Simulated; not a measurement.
The cost of calculations on GeSe

The system is a crystal of composition GeSe. A run at the G₀W₀@PBE level (4 atoms, 6×6×2 k mesh) took 18 min, on 2 threads of an Arm Neoverse N1.

Cell: 4 atoms, space group P6_3/mmc, edges of 4.735, 4.735 and 5.681 Å, angles of 90°, 90° and 120°, 27.57 Å³ per atom. Single points, computed with an electronic-structure code. Settings: no spin polarisation.

Method    Basis        k mesh  Gap (eV)  Pressure (GPa)  Wall time  Hardware                          Notes
PBE       PAW, 420 eV  6×6×4   0.46      1.1             3.4 s      4 threads, Arm Neoverse N1        also forces, stress and fields on a grid
r²SCAN    PAW, 500 eV  6×6×4   0.52      0.0             7.7 s      2 threads, Arm Neoverse V1        also forces, stress and bands on a path
HSE06     PAW, 420 eV  6×6×2   0.84      0.7             41 s       4 threads, Arm Neoverse N1        also forces and stress
HSE06     PAW, 420 eV  6×6×4   0.80      0.1             3.7 min    4 threads, Intel Xeon at 2.7 GHz  also forces, stress and bands on a path
G₀W₀@LDA  PAW, 420 eV  6×6×2   0.54      –               18 min     2 threads, Arm Neoverse N1        414 empty bands; screening to 140 eV; contour deformation
G₀W₀@PBE  PAW, 420 eV  6×6×2   0.54      –               18 min     2 threads, Arm Neoverse N1        414 empty bands; screening to 140 eV; contour deformation

No ratio to PBE is drawn for the higher levels, since the runs differ in hardware or settings. From PBE to HSE06 (6×6×4 mesh) the gap goes from 0.46 to 0.80 eV. The 0.54 eV of G₀W₀@LDA is a quasiparticle gap; its starting point has 0.39 eV.

Starting cell: 4 atoms, space group P6_3/mmc, edges of 3.874, 3.874 and 6.950 Å, angles of 90°, 90° and 120°, 22.58 Å³ per atom. Relaxation of cell and atoms, run with an electronic-structure code. Settings: plane waves to 500 eV with PAW; a 12×12×6 k mesh; no spin polarisation. r²SCAN took 2.4 min on 1 thread of an Arm Neoverse V1. Result: relaxed volume 22.80 Å³/atom, no gap.

The G₀W₀@PBE run was launched with:
    dft run input.yaml --threads 2 --pin off --max-ram 3686MiB --backend cpu --events-out ev --progress --plain --runs-dir out

Times are wall-clock times, each measured once on a shared host, where other jobs can slow it. The program was a development build of December 2026, and later builds may differ in speed. Gaps are read on the k mesh, which can miss the band edges. The results hold for the settings shown, and need not be converged.
